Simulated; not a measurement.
# How long does HSE06 take for AgCd32S32?

The system is a supercell of composition AgCd32S32 with a charge of +1 per cell. A run at the HSE06 level (65 atoms, 1×1×1 shifted k mesh) needed 56 s, on one NVIDIA GB300 GPU and 8 threads of an Arm Neoverse V2.

Cell: 65 atoms, edges of 11.649 Å, angles of 90°, 24.32 Å³ per atom. Single point with forces, populations and analysis of states, run with an electronic-structure code. Settings: plane waves to 420 eV with PAW; a 1×1×1 shifted k mesh; no spin polarisation; symmetry off. HSE06 took 56 s on one NVIDIA GB300 GPU and 8 threads of an Arm Neoverse V2. Result: gap 2.96 eV, largest force 0.099 eV/Å.

Starting cell: 65 atoms, edges of 11.649 Å, angles of 90°, 24.32 Å³ per atom. Its atoms' positions may differ from those above. Relaxation of the atoms, run with an electronic-structure code. Further output: populations. Settings: plane waves to 420 eV with PAW; a 1×1×1 shifted k mesh; no spin polarisation; symmetry off. PBEsol took 6.7 s on one NVIDIA GB300 GPU and 8 threads of an Arm Neoverse V2. Result: gap 1.90 eV.

The HSE06 run was launched with `dft run in.yaml --threads 8 --pin off --max-ram 118750MiB --runs-dir r --events-out ev --progress --plain --backend cuda --devices 0,`.

Times are wall-clock times, each measured once on a shared host, where other jobs can slow it. Other jobs may have used the GPU too. The program was a development build of December 2026, and later builds may differ in speed. Gaps lie between the cell's highest filled and lowest empty level on the k mesh. Results belong to these settings; their convergence is not shown here.
